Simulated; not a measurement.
# How long does HSE06 take for LiAl47N47?

The system is a supercell of composition LiAl47N47 with a charge of +1 per cell. A run at the HSE06 level (95 atoms, 1×1×1 shifted k mesh) needed 23 s, on one NVIDIA H100 GPU and 4 threads of an AMD EPYC 7R13 (Zen 3), building on an earlier run. Every run below took under a minute.

Cell: 95 atoms, edges of 10.843, 10.843 and 10.036 Å, angles of 90°, 90° and 120°, 10.76 Å³ per atom. Single points with forces, computed with an electronic-structure code. Settings: no spin polarisation. Hardware for each run: one NVIDIA H100 GPU and 4 threads of an AMD EPYC 7R13 (Zen 3).

| Method | Basis | k mesh | Gap (eV) | Largest force (eV/Å) | Wall time | Notes |
| --- | --- | --- | --- | --- | --- | --- |
| PBE | PAW, 420 eV | 2×2×2 shifted | 1.97 | 0.014 | 24 s | started from an earlier run; also populations and analysis of states |
| r²SCAN | PAW, 500 eV | 1×1×1 shifted | 2.32 | 0.196 | 6.4 s |  |
| HSE06 | PAW, 420 eV | 1×1×1 shifted | 3.08 | 0.248 | 23 s | started from an earlier run; also populations and analysis of states |

No ratio to PBE is drawn for r²SCAN or HSE06, since the runs differ in settings.

Times are wall-clock times, each measured once on a host shared with other jobs, which makes it rough. Other jobs may have used the GPU too. The times of the program are those of a development build of December 2026. Gaps lie between the cell's highest filled and lowest empty level on the k mesh. The results hold for the settings shown, and need not be converged.
